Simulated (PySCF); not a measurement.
# How long does PBE0 take for C3H9FSi?

C3H9FSi has 14 atoms, and is taken here with a charge of −1 and with spin multiplicity 2. A run at the PBE0-D3(BJ)/ma-def2-TZVP level (235 basis functions) needed 25 s in PySCF, on 1 thread of an Arm Neoverse V1. Every run below took under a minute.

Neighbour distances: Si–F 1.66 Å, Si–C 1.86 to 1.87 Å, C–H 1.10 Å. Single points, computed with PySCF 2.14.0 (with in-house routines). Settings: ma-def2-TZVP (235 functions); unrestricted; density fitting.
- LDA: 22 s on 1 thread of an Arm Neoverse V1; energy −506.32513 hartree
- PBE0-D3(BJ): 25 s on 1 thread of an Arm Neoverse V1; energy −508.89745 hartree
- ωB97X-D3(BJ): 25 s on 1 thread of an Arm Neoverse V2; energy −509.36150 hartree

On like hardware and at like settings, PBE0-D3(BJ) took about 1.1 times as long as LDA. No ratio to LDA is drawn for ωB97X-D3(BJ), since the runs differ in hardware. The highest filled level lies above zero in at least one run, where the extra charge is then held only by the finite basis.

Each time is the wall time of a single run on a shared host, where other jobs can slow it. The results hold for the settings shown, and need not be converged.
